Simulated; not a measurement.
What HF and r²SCAN cost for CHFNaSi

CHFNaSi has 5 atoms, and is taken here as neutral and with spin multiplicity 2. A run at the r²SCAN-D4/def2-SVP level (66 basis functions) finished in 5.1 s, on 1 thread of an Arm Neoverse V1. Every run below took under ten seconds.

Neighbour distances include: Na–Si 3.31 Å, Si–F 1.67 Å, Si–C 1.75 Å, Na–C 2.31 Å. Single points, computed with an electronic-structure code. Settings: unrestricted. Hardware for each run: 1 thread of an Arm Neoverse V1.

Method     Basis                    Energy (hartree)  Wall time  Notes
r²SCAN-D4  def2-SVP (66 functions)  −589.86203        5.1 s      no search from other starts
HF         STO-3G (29 functions)    −581.28624        0.46 s

No cost ratio is given, since the runs differ in settings. ⟨S²⟩ of the unrestricted determinant reaches 1.41, against 0.75 for a pure spin state.

The r²SCAN-D4/def2-SVP run was launched with:
    dft run input.yaml --threads 1 --pin off --max-ram 2610MiB --events-out events.jsonl --progress --plain --runs-dir runs

Each time is the wall time of a single run on a host shared with other jobs, which makes it rough. The program was a development build of December 2026, and later builds may differ in speed. Unless noted, its times include a search for a lower state from other starts. Results belong to these settings; their convergence is not shown here.
